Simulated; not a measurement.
# Al6Si4: results and run times by method

Al6Si4 has 10 atoms, and is taken here with a charge of +1 and with spin multiplicity 2. A run at the RPA@HF/cc-pVTZ-DK level (340 basis functions) finished in 88 s, on 4 threads of an Arm Neoverse V2.

Neighbour distances: Si–Si 2.40 to 2.53 Å, Al–Si 2.43 to 2.80 Å, Al–Al 2.61 to 2.95 Å. Single points, run with an electronic-structure code. Settings: no search from other starts. Hardware for each run: 4 threads of an Arm Neoverse V2.

| Method | Basis | Energy (hartree) | Correlation energy (hartree) | Wall time | Notes |
| --- | --- | --- | --- | --- | --- |
| PBE-D4 | def2-TZVP (370 functions) | −2611.12465 | – | 28 s | unrestricted; started from an earlier run |
| B97M-V | def2-TZVP (370 functions) | −2611.82603 | – | 95 s | unrestricted; started from an earlier run |
| PBE0-D4 | def2-TZVP (370 functions) | −2611.31715 | – | 1.9 min | unrestricted |
| RPA@HF | cc-pVTZ-DK (340 functions) | −2613.01798 | −1.01788 | 88 s | 50 frozen orbitals; restricted open-shell |

No ratio to PBE-D4/def2-TZVP is drawn for B97M-V/def2-TZVP, PBE0-D4/def2-TZVP or RPA@HF/cc-pVTZ-DK, because of different settings or a start from an earlier run.

The RPA@HF/cc-pVTZ-DK run was launched with `dft run in.yaml --threads 4 --pin off --events-out ev --progress --plain --max-ram 6963MiB`.

Each time is the wall time of a single run on a shared host, where other jobs can slow it. The program was a development build of December 2026, and later builds may differ in speed. Results belong to these settings; their convergence is not shown here.
